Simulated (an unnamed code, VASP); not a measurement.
What r²SCAN cost for PtAg2S3

The system is a crystal of composition PtAg2S3. A relaxation of cell and atoms at the r²SCAN+rVV10 level (6 atoms, 6×6×6 k mesh) took 2.0 h in VASP, with 1 MPI rank on an AMD EPYC (Zen 5).

Starting cell: 6 atoms, space group Cmmm, edges of 6.515, 6.515 and 3.608 Å, angles of 90°, 90° and 133.6°, 18.49 Å³ per atom. Relaxation of cell and atoms, computed with VASP 6.6.1. Settings: plane waves to 550 eV with PAW (Ag, Pt, S); a 6×6×6 k mesh; no spin polarisation. r²SCAN+rVV10 took 2.0 h with 1 MPI rank on an AMD EPYC (Zen 5). Result: relaxed volume 18.85 Å³/atom, no gap.

The time of r²SCAN+rVV10 includes a first relaxation with PBE, which took 16 min.

Starting cell: 6 atoms, space group Cmmm, edges of 6.345, 6.345 and 4.270 Å, angles of 90°, 90° and 129.4°, 22.14 Å³ per atom. Relaxation of cell and atoms, run with the unnamed code. Settings: plane waves to 420 eV with PAW; a 4×4×6 k mesh; no spin polarisation; PBEsol. Result: relaxed volume 18.49 Å³/atom, no gap.

Each step of the r²SCAN+rVV10 run was launched with:
    mpirun -np 1 vasp_std > vasp.out

Each time is the wall time of a single run on a host shared with other jobs, which makes it rough. The unnamed code was a development build of December 2026. The results hold for the settings shown, and need not be converged.
